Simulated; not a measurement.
# C2H5FSSiZn at 11 levels of theory: results, times and hardware

C2H5FSSiZn (SMILES F[SiH]1CC[S][Zn]1) has 11 atoms, and is taken here as neutral and with spin multiplicity 1. A run at the CCSD(T)/def2-TZVPP level (311 basis functions) finished in 17 s, on one NVIDIA H100 GPU and 2 threads of an AMD EPYC 7R13 (Zen 3). Every run below took under a minute.

Neighbour distances include: Zn–S 2.20 Å, Zn–Si 2.34 Å, Si–F 1.61 Å, C–S 1.85 Å. Single points, computed with an electronic-structure code. Hardware for each run: one NVIDIA H100 GPU and 2 threads of an AMD EPYC 7R13 (Zen 3).

| Method | Basis | Energy (hartree) | Correlation energy (hartree) | HOMO–LUMO gap (eV) | Dipole (D) | Wall time | Notes |
| --- | --- | --- | --- | --- | --- | --- | --- |
| LDA | def2-TZVPP (311 functions) | −2639.53231 | – | 2.47 | – | 8.1 s |  |
| revPBE-D4 | def2-TZVPP (311 functions) | −2646.03565 | – | 2.57 | – | 6.0 s |  |
| B97M-V | def2-TZVPP (311 functions) | −2645.75100 | – | 2.80 | – | 8.5 s |  |
| r²SCAN-D4 | def2-TZVPP (311 functions) | −2646.16523 | – | 2.96 | 1.35 | 7.0 s | also forces |
| HSE06-D4 | def2-TZVPP (311 functions) | −2645.60175 | – | 3.60 | – | 9.5 s |  |
| PBE0-D4 | def2-TZVPP (311 functions) | −2645.62651 | – | 4.35 | – | 11 s |  |
| ωB97X-V | def2-TZVPP (311 functions) | −2645.98390 | – | 8.36 | – | 15 s |  |
| B2PLYP | def2-TZVPP (311 functions) | −2645.66005 | – | – | – | 13 s | 22 frozen orbitals |
| MP2 | def2-QZVPP (561 functions) | −2644.07641 | −1.49382 | – | – | 13 s | 22 frozen orbitals |
| RPA@PBE | def2-TZVPP (311 functions) | −2644.47849 | −2.06967 | – | – | 11 s | 22 frozen orbitals |
| CCSD(T) | def2-TZVPP (311 functions) | −2643.94644 | −1.43387 | – | – | 17 s | 22 frozen orbitals |

No ratio to LDA/def2-TZVPP is drawn for the higher levels, because of different settings or a GPU on a shared host.

The CCSD(T)/def2-TZVPP run was launched with `dft run in.yaml --threads 2 --pin off --events-out ev --progress --plain --max-ram 32768MiB --backend cuda --devices 0, --max-vram 18GiB`.

Each time is the wall time of a single run on a host shared with other jobs, which makes it rough. Other jobs may have used the GPU too. The times of the program are those of a development build of December 2026. Unless noted, its times include a search for a lower state from other starts. Results belong to these settings; their convergence is not shown here.
